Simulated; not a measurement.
# How long does PBE0 take for TiAl3?

TiAl3 has 4 atoms, and is taken here with a charge of −1 and with spin multiplicity 1. A run at the PBE0-D4/def2-TZVPD level (177 basis functions) finished in 7.5 s, on 4 threads of an Intel Xeon Platinum 8259CL (Cascade Lake), building on an earlier run.

Neighbour distances: Ti–Al 2.65 to 2.71 Å, Al–Al 2.57 to 2.84 Å. Single points, computed with an electronic-structure code. Settings: def2-TZVPD (177 functions); no search from other starts; started from an earlier run. Each one ran with 4 threads of an Intel Xeon Platinum 8259CL (Cascade Lake).
- PBE-D4: 1.8 s; energy −1576.11623 hartree, HOMO–LUMO gap 0.19 eV
- r²SCAN-D4: 3.5 s; energy −1576.59488 hartree, HOMO–LUMO gap 0.48 eV
- PBE0-D4: 7.5 s; energy −1576.15671 hartree, HOMO–LUMO gap 1.95 eV

No ratio to PBE-D4 is drawn for r²SCAN-D4 or PBE0-D4, because of a start from an earlier run. The highest filled level lies above zero in at least one run, where the extra charge is then held only by the finite basis.

The PBE0-D4 run was launched with `dft run in.yaml --threads 4 --pin off --events-out ev --progress --plain --max-ram 3916MiB`.

Each time is the wall time of a single run on a shared host, where other jobs can slow it. The times of the program are those of a development build of December 2026. Results belong to these settings; their convergence is not shown here.
